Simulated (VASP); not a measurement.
How long does HSE06 take for Sr3PbH?

The system is a crystal of composition Sr3PbH. A run at the HSE06 level (5 atoms, 2×2×2 k mesh) needed 3.8 min in VASP, with 1 MPI rank on an Intel Xeon Platinum 8488C (Sapphire Rapids). Every run below took under five minutes.

Cell: 5 atoms, space group Pm-3m, edges of 5.220 Å, angles of 90°, 28.45 Å³ per atom. Single points, run with VASP 6.6.1. Settings: no spin polarisation.

Method  Basis                         k mesh  Gap (eV)  Pressure (GPa)  Wall time  Hardware                                                 Notes
PBE     PAW (H, Pb_d, Sr_sv), 500 eV  7×7×7   none      2.3             88 s       1 MPI rank, AMD EPYC (Zen 3)                             also fields on a grid
HSE06   PAW (H, Pb_d, Sr_sv), 400 eV  2×2×2   none      1.8             3.8 min    1 MPI rank, Intel Xeon Platinum 8488C (Sapphire Rapids)

No cost ratio is given, since the runs differ in hardware and settings. The time of HSE06 includes a first step with PBE, which took 8.8 s.

Each step of the HSE06 run was launched with:
    mpirun -np 1 vasp_std > vasp.out

Times are wall-clock times, each measured once on a shared host, where other jobs can slow it. The 2×2×2 mesh is coarse, and a denser one would cost more. Results belong to these settings; their convergence is not shown here.
